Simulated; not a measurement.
# How long does r²SCAN take for Ta2Al?

The system is a crystal of composition Ta2Al. A run at the r²SCAN level (6 atoms, 8×8×8 k mesh) needed 21 s, on 1 thread of an AMD EPYC 7R43 (Zen 3). Every run below took under five minutes.

Cell: 6 atoms, space group I4/mcm, edges of 5.180 Å, angles of 104.2°, 104.2° and 120.7°, 17.31 Å³ per atom. Single points with forces and stress, run with an electronic-structure code. Settings: an 8×8×8 k mesh; no spin polarisation. Hardware for each run: 1 thread of an AMD EPYC 7R43 (Zen 3).

| Method | Basis | Gap (eV) | Pressure (GPa) | Largest force (eV/Å) | Wall time | Notes |
| --- | --- | --- | --- | --- | --- | --- |
| PBE | PAW, 420 eV | none | 0.0 | 0.001 | 1.8 min | also bands on a path, DOS, Bader charges, populations and fields on a grid |
| r²SCAN | PAW, 500 eV | none | −2.4 | 0.027 | 21 s |  |

No cost ratio is given, since the runs differ in settings.

The r²SCAN run was launched with `dft run input.yaml --threads 1 --pin off --max-ram 2560MiB --backend cpu --events-out ev --progress --plain --runs-dir out`.

Each time is the wall time of a single run on a shared host, where other jobs can slow it. The times of the program are those of a development build of December 2026. Results belong to these settings; their convergence is not shown here.
